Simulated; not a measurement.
# C2H5NO: results and run times by method

C2H5NO has 9 atoms, and is taken here with a charge of +1 and with spin multiplicity 2. A run at the ωB97/cc-pVDZ level (81 basis functions) took 14 s, on 2 threads of an Intel Xeon 6975P-C (Granite Rapids). Every run below took under a minute.

Neighbour distances: C–O 1.46 Å, C–N 1.46 to 1.78 Å, O–H 1.13 Å, C–H 0.85 to 1.21 Å. The geometry need not be a minimum. Single point with forces, computed with an electronic-structure code. Settings: cc-pVDZ (81 functions); unrestricted. ωB97 took 14 s on 2 threads of an Intel Xeon 6975P-C (Granite Rapids). Result: energy −208.59241 hartree.

Another geometry was used too. Neighbour distances: C–O 1.29 Å, C–N 1.20 to 1.38 Å, O–H 0.93 Å, C–H 1.05 to 1.06 Å. The geometry need not be a minimum. Single point with forces, run with an electronic-structure code. Settings: def2-SVPD (123 functions); unrestricted. LDA took 2.2 s on 2 threads of an Intel Xeon 6975P-C (Granite Rapids). Result: energy −206.93457 hartree.

The ωB97/cc-pVDZ run was launched with `dft run in.yaml --threads 2 --pin off --events-out ev --progress --plain --max-ram 4352MiB`.

Each time is the wall time of a single run on a host shared with other jobs, which makes it rough. The times of the program are those of a development build of December 2026. Unless noted, its times include a search for a lower state from other starts. Results belong to these settings; their convergence is not shown here.
